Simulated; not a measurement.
# C5H10O2: results and run times by method

C5H10O2 (SMILES CCOC(=O)CC) has 17 atoms, and is taken here as neutral and with spin multiplicity 3, which need not be its ground state. A run at the B3LYP/6-31G* level (125 basis functions) needed 20 s, on 1 thread of an AMD EPYC 9R45 (Zen 5). Every run below took under a minute.

Neighbour distances: C–O 1.20 to 1.43 Å, C–C 1.50 to 1.51 Å, C–H 1.09 Å. Single points, run with an electronic-structure code. Settings: unrestricted. Hardware for each run: 1 thread of an AMD EPYC 9R45 (Zen 5).

| Method | Basis | Energy (hartree) | Wall time |
| --- | --- | --- | --- |
| HF | 3-21G (83 functions) | −342.82762 | 5.1 s |
| B3LYP | 6-31G* (125 functions) | −346.81919 | 20 s |

No ratio is drawn from the two times, since the runs differ in settings.

The B3LYP/6-31G* run was launched with `dft run input.yaml --threads 1 --pin off --max-ram 3480MiB --events-out events.jsonl --progress --plain --runs-dir runs`.

Each time is the wall time of a single run on a host shared with other jobs, which makes it rough. The program was a development build of December 2026, and later builds may differ in speed. Unless noted, its times include a search for a lower state from other starts. Results belong to these settings; their convergence is not shown here.
